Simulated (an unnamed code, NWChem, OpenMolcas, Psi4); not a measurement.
# What PBE and CCSD(T) cost for InCl2F

InCl2F (SMILES [F][In]([Cl])[Cl]) has 4 atoms, and is taken here as neutral and with spin multiplicity 1. A run at the CCSD(T)/def2-SVP level (76 basis functions) finished in 11 s in the unnamed code, on 1 thread of an Arm Neoverse V2.

Neighbour distances: In–Cl 2.29 Å, In–F 1.93 Å. Single points, computed with the unnamed code. Settings: def2-SVP (76 functions); core potential. Each run used 1 thread of an Arm Neoverse V2.

| Method | Energy (hartree) | Correlation energy (hartree) | HOMO–LUMO gap (eV) | Wall time | Notes |
| --- | --- | --- | --- | --- | --- |
| PBE | −1209.65214 | – | 4.25 | 4.8 s |  |
| SVWN5 | −1206.21261 | – | 4.09 | 2.9 s |  |
| r²SCAN | −1210.09840 | – | 4.84 | 12 s |  |
| HF | −1207.40507 | – | 13.49 | 2.5 s |  |
| HSE06 | −1209.70676 | – | 5.83 | 6.3 s |  |
| PBE0 | −1209.72707 | – | 6.60 | 6.3 s |  |
| ωB97M-V | −1210.00963 | – | 10.90 | 58 s |  |
| PBE-QIDH | −1209.21497 | – | – | 9.0 s | 15 frozen orbitals |
| MP2 | −1207.93246 | −0.52739 | – | 2.5 s | 15 frozen orbitals |
| RPA@PBE | −1208.17669 | −0.82617 | – | 7.5 s | 15 frozen orbitals |
| CCSD(T) | −1207.97004 | −0.56497 | – | 11 s | 15 frozen orbitals |

On like hardware and at like settings, PBE-QIDH took about 3.1 times as long as SVWN5, MP2 about 0.86 times and RPA@PBE about 2.6 times. A ratio under one can come from fewer iterations or a quieter host. No ratio to SVWN5 is drawn for some of the others, because of different settings or possibly different loads on the hosts. MP2 gives 93 % of the correlation energy of CCSD(T).

The geometry is the same as above. Single points, run with Psi4 1.11. Settings: def2-SVP (76 functions); core potential.

| Method | Energy (hartree) | Correlation energy (hartree) | HOMO–LUMO gap (eV) | Dipole (D) | Hardware | Notes |
| --- | --- | --- | --- | --- | --- | --- |
| PBE | −1209.65214 | – | 4.25 | 0.86 | 1 thread, Intel Xeon 6975P-C (Granite Rapids) |  |
| r²SCAN | −1210.09843 | – | 4.84 | 0.87 | 1 thread, Intel Xeon 6975P-C (Granite Rapids) |  |
| HF | −1207.40507 | – | 13.49 | 1.14 | 1 thread, Intel Xeon 6975P-C (Granite Rapids) |  |
| HSE06 | −1209.77138 | – | 5.79 | 0.97 | 1 thread, Intel Xeon Platinum 8259CL (Cascade Lake) | also forces |
| B2PLYP | −1209.48537 | – | – | – | 1 thread, Intel Xeon Platinum 8259CL (Cascade Lake) | 15 frozen orbitals; density fitting for correlation |
| MP2 | −1207.93246 | −0.52739 | – | – | 1 thread, Intel Xeon 6975P-C (Granite Rapids) | 15 frozen orbitals |
| MP3 | −1207.95189 | −0.54682 | – | – | 1 thread, Intel Xeon Platinum 8259CL (Cascade Lake) | 15 frozen orbitals |
| CCSD | −1207.95871 | −0.55364 | – | – | 1 thread, Intel Xeon 6975P-C (Granite Rapids) | 15 frozen orbitals |

MP2 gives 95 % of the correlation energy of CCSD.

The geometry is the same as above. Single points, run with OpenMolcas 26.06. Settings: def2-SVP (76 functions); core potential. Each one ran with 1 thread of an Intel Xeon Platinum 8259CL (Cascade Lake).

| Method | Energy (hartree) | Correlation energy (hartree) | HOMO–LUMO gap (eV) | Dipole (D) | Notes |
| --- | --- | --- | --- | --- | --- |
| PBE | −1209.65214 | – | 4.25 | 0.86 | also forces |
| r²SCAN | −1210.09829 | – | 4.84 | 0.87 | also forces |
| HF | −1207.40507 | – | 13.49 | 1.14 | also forces |
| PBE0 | −1209.72707 | – | 6.60 | 0.96 | also forces |
| B2PLYP | −1209.48534 | – | – | – | 15 frozen orbitals |
| MP2 | −1207.93246 | −0.52739 | – | – | 15 frozen orbitals |
| CCSD(T) | −1207.97004 | −0.56497 | – | – | 15 frozen orbitals |

MP2 gives 93 % of the correlation energy of CCSD(T).

The geometry is the same as above. Single points, run with NWChem 7.3.0. Settings: def2-SVP (76 functions); core potential. Each one ran with 1 thread of an Intel Xeon at 2.3 GHz.

| Method | Energy (hartree) | Correlation energy (hartree) | HOMO–LUMO gap (eV) | Dipole (D) | Notes |
| --- | --- | --- | --- | --- | --- |
| PBE | −1209.65214 | – | 4.25 | 0.86 | also forces |
| HF | −1207.40507 | – | – | – | also forces |
| PBE0 | −1209.72707 | – | 6.60 | 0.96 | also forces |
| MP2 | −1207.93246 | −0.52739 | – | – | 15 frozen orbitals; also forces |
| CCSD(T) | −1207.97004 | −0.56497 | – | – | 15 frozen orbitals |

MP2 gives 93 % of the correlation energy of CCSD(T).

The CCSD(T) (unnamed code) run was launched with `dft run input.yaml --threads 1 --pin off --max-ram 3480MiB --events-out events.jsonl --progress --plain --runs-dir runs`.

Times are wall-clock times, each measured once on a shared host, where other jobs can slow it. The unnamed code was a development build of December 2026, and later builds may differ in speed. Unless noted, its times include a search for a lower state from other starts. Results belong to these settings; their convergence is not shown here.
